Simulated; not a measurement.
# How long does CCSD(T) take for CH3OSi2?

CH3OSi2 has 7 atoms, and is taken here with a charge of −1 and with spin multiplicity 1. A run at the CCSD(T)/def2-TZVPPD level (224 basis functions) needed 58 s, on 2 threads of an Intel Xeon 6975P-C (Granite Rapids).

Neighbour distances include: Si–Si 2.21 Å, Si–C 1.86 Å, C–O 1.33 Å, Si–H 1.54 to 1.55 Å. Single points, run with an electronic-structure code. Settings: def2-TZVPPD (224 functions). Each one ran with 2 threads of an Intel Xeon 6975P-C (Granite Rapids).
- PBE-D4: 2.6 s; energy −693.67099 hartree
- r²SCAN-D4: 5.0 s; energy −693.96599 hartree
- B3LYP-D4: 3.6 s; energy −694.13370 hartree
- PBE0-D4: 3.2 s; energy −693.71025 hartree, HOMO–LUMO gap 3.14 eV
- ωB97M-V: 8.0 s; energy −693.99359 hartree
- CCSD(T) (12 frozen orbitals): 58 s; energy −692.96800 hartree, correlation energy −0.70894 hartree

At the same numerical settings on the same kind of machine, r²SCAN-D4 took about 1.9 times as long as PBE-D4, ωB97M-V about 3.1 times and CCSD(T) about 22 times.

The CCSD(T) run was launched with `dft run in.yaml --threads 2 --pin off --events-out ev --progress --plain --max-ram 4352MiB`.

Times are wall-clock times, each measured once on a shared host, where other jobs can slow it. The program was a development build of December 2026, and later builds may differ in speed. Unless noted, its times include a search for a lower state from other starts. The results hold for the settings shown, and need not be converged.
